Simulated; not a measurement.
# How long does HSE06 take for Cd31Te33?

The system is a supercell of composition Cd31Te33 with a charge of +1 per cell. A run at the HSE06 level (64 atoms, 1×1×1 shifted k mesh) finished in 2.6 min, on one NVIDIA H100 GPU and 11 threads of an AMD EPYC 7R13 (Zen 3). Every run below took under five minutes.

Cell: 64 atoms, edges of 12.979 Å, angles of 90°, 34.16 Å³ per atom. Single point with forces, populations and analysis of states, computed with an electronic-structure code. Settings: plane waves to 420 eV with PAW; a 1×1×1 shifted k mesh; spin-polarised; symmetry off. HSE06 took 2.6 min on one NVIDIA H100 GPU and 11 threads of an AMD EPYC 7R13 (Zen 3). Result: largest force 0.136 eV/Å.

At one k point in this cell, the results of HSE06 may be off.

Starting cell: 64 atoms, edges of 12.979 Å, angles of 90°, 34.16 Å³ per atom. Its atoms' positions may differ from those above. Relaxation of the atoms, run with an electronic-structure code. Further output: populations and fields on a grid. Settings: plane waves to 420 eV with PAW; a 1×1×1 shifted k mesh; spin-polarised; symmetry off. PBEsol took 23 s on one NVIDIA H100 GPU and 11 threads of an AMD EPYC 7R13 (Zen 3). Result: gap 0.35 eV, net moment 1.00 μB.

The HSE06 run was launched with `dft run in.yaml --threads 11 --pin off --max-ram 161500MiB --runs-dir r --events-out ev --progress --plain --backend cuda --devices 0, --max-vram 75GiB`.

Times are wall-clock times, each measured once on a host shared with other jobs, which makes it rough. Other jobs may have used the GPU too. The times of the program are those of a development build of December 2026. With spin, its times can include a search for a lower state. Gaps lie between the cell's highest filled and lowest empty level on the k mesh. The results hold for the settings shown, and need not be converged.
